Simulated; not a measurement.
How long does CCSD(T) take for C4H9NOS?

C4H9NOS (SMILES NC1(S)CCCO1) has 16 atoms, and is taken here as neutral and with spin multiplicity 1. A run at the CCSD(T)/def2-SVP level (147 basis functions) needed 89 s, on 2 threads of an Intel Xeon at 2.5 GHz (Skylake/Cascade Lake). Every run below took under five minutes.

Neighbour distances include: C–S 1.88 Å, C–O 1.42 to 1.43 Å, C–N 1.42 Å, C–C 1.53 to 1.54 Å. Single points, computed with an electronic-structure code. Hardware for each run: 2 threads of an Intel Xeon at 2.5 GHz (Skylake/Cascade Lake).

Method   Basis                       Energy (hartree)  Correlation energy (hartree)  Wall time  Notes
MP2      def2-TZVPP (354 functions)  −684.97138        −1.30490                      40 s       11 frozen orbitals
CCSD(T)  def2-SVP (147 functions)    −684.34926        −1.14663                      89 s       11 frozen orbitals

No ratio is drawn from the two times, since the runs differ in settings.

Another geometry was used too. Neighbour distances include: C–S 1.93 Å, C–O 1.38 to 1.42 Å, C–N 1.41 Å, C–C 1.52 to 1.53 Å. Single point, run with an electronic-structure code. Settings: def2-SVP (147 functions); no search from other starts. r²SCAN-D4 took 6.6 s on 2 threads of an Intel Xeon at 2.5 GHz (Skylake/Cascade Lake). Result: energy −685.47476 hartree, HOMO–LUMO gap 5.42 eV.

The CCSD(T)/def2-SVP run was launched with:
    dft run input.yaml --threads 2 --pin off --max-ram 5220MiB --events-out events.jsonl --progress --plain --runs-dir runs

Times are wall-clock times, each measured once on a host shared with other jobs, which makes it rough. The times of the program are those of a development build of December 2026. Unless noted, its times include a search for a lower state from other starts. Results belong to these settings; their convergence is not shown here.
